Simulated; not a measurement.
# The cost of calculations on NiN

The system is a crystal of composition NiN. A run at the r²SCAN+U level (4 atoms, 6×6×4 k mesh) took 8.2 min, on 2 threads of an Intel Xeon at 2.7 GHz.

Cell: 4 atoms, space group P4/nmm, edges of 3.220, 3.220 and 4.715 Å, angles of 90°, 12.22 Å³ per atom. Single points with forces and stress, run with an electronic-structure code. Settings: spin-polarised.
- PBE (plane waves to 420 eV with PAW; 8×8×6 mesh): 4.4 s on 2 threads of an Intel Xeon 6975P-C (Granite Rapids); no gap, pressure −9.0 GPa, largest force 3.706 eV/Å, net moment 0.53 μB
- r²SCAN+U (plane waves to 500 eV with PAW; 6×6×4 mesh; U = 4 eV on Ni; also fields on a grid): 8.2 min on 2 threads of an Intel Xeon at 2.7 GHz; no gap, pressure −1.2 GPa, largest force 2.720 eV/Å, net moment 1.96 μB

No cost ratio is given, since the runs differ in hardware and settings. The forces show that the atoms are well away from equilibrium.

The r²SCAN+U run was launched with `dft run input.yaml --threads 2 --pin off --max-ram 5632MiB --backend cpu --events-out ev --progress --plain --runs-dir out`.

Times are wall-clock times, each measured once on a shared host, where other jobs can slow it. The times of the program are those of a development build of December 2026. With spin, its times can include a search for a lower state. Some runs may not have reached the lowest state. The results hold for the settings shown, and need not be converged.
